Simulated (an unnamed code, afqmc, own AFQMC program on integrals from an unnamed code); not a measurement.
B2H2 at 17 levels of theory: results, times and hardware

B2H2 has 4 atoms, and is taken here as neutral and with spin multiplicity 1.

Neighbour distances: B–B 1.76 Å, B–H 1.20 Å. The geometry need not be a minimum. Single points, computed with the unnamed code.

Method          Basis                   Energy (hartree)  Correlation energy (hartree)  Wall time  Hardware                                               Notes
PBE             cc-pVDZ (38 functions)  −50.61282         –                             3.5 s      1 thread, AMD EPYC 7R13 (Zen 3)                        unrestricted
B97M-V          cc-pVDZ (38 functions)  −50.72531         –                             13 s       1 thread, AMD EPYC 7R13 (Zen 3)                        unrestricted
r²SCAN          cc-pVDZ (38 functions)  −50.67099         –                             7.5 s      1 thread, AMD EPYC 7R13 (Zen 3)                        unrestricted
HF              cc-pVDZ (38 functions)  −50.37754         –                             0.37 s     1 thread, AMD EPYC 7R13 (Zen 3)                        unrestricted
B3LYP           cc-pVDZ (38 functions)  −50.71830         –                             2.7 s      1 thread, AMD EPYC 7R13 (Zen 3)                        unrestricted
PBE0            cc-pVDZ (38 functions)  −50.63002         –                             2.4 s      1 thread, AMD EPYC 7R13 (Zen 3)                        unrestricted
ωB97M-V         cc-pVDZ (38 functions)  −50.66574         –                             5.5 s      1 thread, AMD EPYC 7R13 (Zen 3)                        unrestricted
B2PLYP          cc-pVDZ (38 functions)  −50.64076         –                             2.2 s      1 thread, AMD EPYC 7R13 (Zen 3)                        2 frozen orbitals; unrestricted
MP2             cc-pVDZ (38 functions)  −50.49446         −0.11692                      1.8 s      1 thread, Arm Neoverse N1                              2 frozen orbitals; unrestricted; also forces
RPA@PBE         cc-pVDZ (38 functions)  −50.63873         −0.28053                      4.5 s      1 thread, AMD EPYC 7R13 (Zen 3)                        2 frozen orbitals; unrestricted
SC-NEVPT2(2,2)  6-31G (22 functions)    −50.41821         –                             0.27 s     1 thread, AMD EPYC 7R13 (Zen 3)                        frozen core
CCSD(T)         cc-pVDZ (38 functions)  −50.53678         −0.15924                      3.3 s      1 thread, AMD EPYC 7R13 (Zen 3)                        2 frozen orbitals; unrestricted
CCSD(T)         cc-pVTZ (88 functions)  −50.57469         −0.18621                      9.0 s      1 × NVIDIA H100 + 2 threads, AMD EPYC 7R13 (Zen 3)     2 frozen orbitals; unrestricted
CCSDT           6-31G* (34 functions)   −50.51949         −0.17267                      2.6 s      1 thread, Intel Xeon Platinum 8488C (Sapphire Rapids)  no frozen orbitals
CCSDT(Q)        cc-pVDZ (38 functions)  −50.53478         −0.17907                      2.2 s      1 thread, AMD EPYC 7R13 (Zen 3)                        2 frozen orbitals
CCSDTQ          cc-pVDZ (38 functions)  −50.53486         −0.17915                      12 s       1 × NVIDIA H100 + 2 threads, AMD EPYC 7R13 (Zen 3)     2 frozen orbitals
full CI         6-31G (22 functions)    −50.45076         –                             70 s       1 thread, Arm Neoverse N1                              2 frozen orbitals

No ratio to PBE/cc-pVDZ is drawn for the higher levels, because of different hardware or settings or searches for a lower state. ⟨S²⟩ of the unrestricted determinant reaches 0.93, against 0.00 for a pure spin state. MP2/cc-pVDZ gives 73 % of the correlation energy of CCSD(T)/cc-pVDZ. The T1 diagnostic reaches 0.047, so coupled cluster is less dependable here than usual.

The geometry is the same as above. Single points, computed with afqmc (an in-house AFQMC program). Settings: unrestricted; 8 correlated electrons; integrals made beforehand.

Method    Basis                   Energy (hartree)  Notes
AFQMC/HF  cc-pVDZ (38 functions)  −50.52813         phaseless, with the HF trial state; statistical error 1.43 millihartree
AFQMC/HF  cc-pVTZ (88 functions)  −50.56803         phaseless, with the HF trial state; statistical error 0.82 millihartree

Another geometry was used too. Neighbour distances: B–B 1.59 Å, B–H 1.20 Å. Single points, computed with the unnamed code. Settings: unrestricted.

Method  Basis                       Energy (hartree)  Wall time  Hardware                                            Notes
PBE     cc-pVTZ (88 functions)      −50.63108         9.0 s      1 thread, AMD EPYC 7R13 (Zen 3)
r²SCAN  def2-QZVPP (174 functions)  −50.69259         9.0 s      1 × NVIDIA H100 + 2 threads, AMD EPYC 7R13 (Zen 3)
PBE0    def2-QZVPP (174 functions)  −50.64908         8.5 s      1 × NVIDIA H100 + 2 threads, AMD EPYC 7R13 (Zen 3)
B2PLYP  def2-QZVPP (174 functions)  −50.67002         22 s       1 × NVIDIA H100 + 2 threads, AMD EPYC 7R13 (Zen 3)  2 frozen orbitals

No ratio to PBE/cc-pVTZ is drawn for r²SCAN/def2-QZVPP, PBE0/def2-QZVPP or B2PLYP/def2-QZVPP, since the runs differ in hardware and settings. ⟨S²⟩ of the unrestricted determinant reaches 1.01, against 0.00 for a pure spin state.

The AFQMC/HF/cc-pVTZ run was launched with:
    afqmc ham --method phaseless --trial hf --walkers 2000 --populations 20 --least-time 40 --time-step 0.005 --steps-per-block 20 --equilibration-blocks 112 --max-blocks 4000 --target-error 0.0008500000000000001 --factor-cut 1e-05 --start spin_pure --seed 684 --taylor-order 6

Times are wall-clock times, each measured once on a host shared with other jobs, which makes it rough. Other jobs may have used the GPU too. The unnamed code was a development build of December 2026, and later builds may differ in speed. Unless noted, its times include a search for a lower state from other starts. Results belong to these settings; their convergence is not shown here.
